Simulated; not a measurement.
# How long does HSE06 take for YbScSbO?

The system is a crystal of composition YbScSbO. A run at the HSE06 level (4 atoms, 6×6×4 k mesh) took 20 min, on 1 thread of an Intel Xeon 6975P-C (Granite Rapids).

Cell: 4 atoms, space group P3m1, edges of 4.097, 4.097 and 6.400 Å, angles of 90°, 90° and 120°, 23.26 Å³ per atom. Single points, computed with an electronic-structure code. Settings: no spin polarisation. Hardware for each run: 1 thread of an Intel Xeon 6975P-C (Granite Rapids).
- PBE (plane waves to 420 eV with PAW; 12×12×6 mesh; started from an earlier run; also bands on a path): 27 s; gap 0.31 eV
- r²SCAN (plane waves to 500 eV with PAW; 12×12×6 mesh; also forces and stress): 46 s; gap 0.36 eV, pressure −1.0 GPa, largest force 0.068 eV/Å
- HSE06 (plane waves to 420 eV with PAW; 6×6×4 mesh; also forces, stress, bands on a path, DOS, populations and fields on a grid): 20 min; gap 1.19 eV, pressure 0.6 GPa, largest force 0.727 eV/Å

No ratio to PBE is drawn for r²SCAN or HSE06, since the runs differ in settings.

The HSE06 run was launched with `dft run input.yaml --threads 1 --pin off --max-ram 2560MiB --backend cpu --events-out ev --progress --plain --runs-dir out`.

Each time is the wall time of a single run on a host shared with other jobs, which makes it rough. The program was a development build of December 2026, and later builds may differ in speed. Gaps are read on the k mesh, which can miss the band edges. Results belong to these settings; their convergence is not shown here.
